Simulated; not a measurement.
# How long does PBE-QIDH take for Cu4S4?

Cu4S4 has 8 atoms, and is taken here as neutral and with spin multiplicity 1. A run at the PBE-QIDH/def2-TZVP level (328 basis functions) finished in 81 s, on 4 threads of an Arm Neoverse V2, building on an earlier run. Every run below took under five minutes.

Neighbour distances: Cu–S 2.11 Å. Single points, run with an electronic-structure code. Settings: def2-TZVP (328 functions); no search from other starts; started from an earlier run. Each run used 4 threads of an Arm Neoverse V2.
- BLYP-D4: 12 s; energy −8155.60070 hartree, HOMO–LUMO gap 0.35 eV
- PBE-D4 (also forces): 13 s; energy −8153.55267 hartree, HOMO–LUMO gap 0.35 eV
- r²SCAN-D4: 30 s; energy −8155.01908 hartree, HOMO–LUMO gap 0.41 eV
- PBE0-D4: 58 s; energy −8153.55120 hartree, HOMO–LUMO gap 1.24 eV
- PBE-QIDH (56 frozen orbitals): 81 s; energy −8152.04981 hartree

No ratio to PBE-D4 is drawn for r²SCAN-D4, PBE0-D4 or PBE-QIDH, since the runs differ in settings.

The PBE-QIDH run was launched with `dft run in.yaml --threads 4 --pin off --events-out ev --progress --plain --max-ram 4787MiB`.

Each time is the wall time of a single run on a shared host, where other jobs can slow it. The times of the program are those of a development build of December 2026. Results belong to these settings; their convergence is not shown here.
